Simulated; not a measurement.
# C7H12O2: results and run times by method

C7H12O2 (SMILES CCC(C(C)=O)C(C)=O) has 21 atoms, and is taken here as neutral and with spin multiplicity 1. A run at the CCSD(T)/def2-TZVPP level (447 basis functions) needed 42 s, on one NVIDIA H100 GPU and 5 threads of an AMD EPYC 7R13 (Zen 3). Every run below took under a minute.

Neighbour distances: C–O 1.21 Å, C–C 1.50 to 1.53 Å, C–H 1.09 Å. Single points, computed with an electronic-structure code. Hardware for each run: one NVIDIA H100 GPU and 5 threads of an AMD EPYC 7R13 (Zen 3).

| Method | Basis | Energy (hartree) | Correlation energy (hartree) | HOMO–LUMO gap (eV) | Dipole (D) | Wall time | Notes |
| --- | --- | --- | --- | --- | --- | --- | --- |
| LDA | def2-TZVPP (447 functions) | −420.95180 | – | 3.24 | – | 14 s |  |
| revPBE-D4 | def2-TZVPP (447 functions) | −424.51614 | – | 3.34 | – | 13 s |  |
| B97M-V | def2-TZVPP (447 functions) | −424.55844 | – | 4.07 | – | 16 s |  |
| r²SCAN-D4 | def2-TZVPP (447 functions) | −424.35425 | – | 3.79 | 1.47 | 12 s | also forces |
| CAM-B3LYP-D4 | def2-TZVPP (447 functions) | −424.39899 | – | 8.59 | – | 18 s |  |
| HSE06-D4 | def2-TZVPP (447 functions) | −424.08356 | – | 5.14 | – | 14 s |  |
| PBE0-D4 | def2-TZVPP (447 functions) | −424.10814 | – | 5.93 | – | 16 s |  |
| B2PLYP | def2-TZVPP (447 functions) | −424.23598 | – | – | – | 16 s | 9 frozen orbitals |
| MP2 | def2-QZVPP (873 functions) | −423.72836 | −1.74896 | – | – | 16 s | 9 frozen orbitals |
| RPA@PBE | def2-TZVPP (447 functions) | −424.50298 | −2.64216 | – | – | 18 s | 9 frozen orbitals |
| CCSD(T) | def2-TZVPP (447 functions) | −423.72957 | −1.76927 | – | – | 42 s | 9 frozen orbitals |

No ratio to LDA/def2-TZVPP is drawn for the higher levels, because of different settings or a GPU on a shared host. A busy host probably lengthened several of these runs.

The CCSD(T)/def2-TZVPP run was launched with `dft run in.yaml --threads 5 --pin off --events-out ev --progress --plain --max-ram 66560MiB --backend cuda --devices 0, --max-vram 37GiB`.

Times are wall-clock times, each measured once on a shared host, where other jobs can slow it. Other jobs may have used the GPU too. The program was a development build of December 2026, and later builds may differ in speed. Unless noted, its times include a search for a lower state from other starts. Results belong to these settings; their convergence is not shown here.
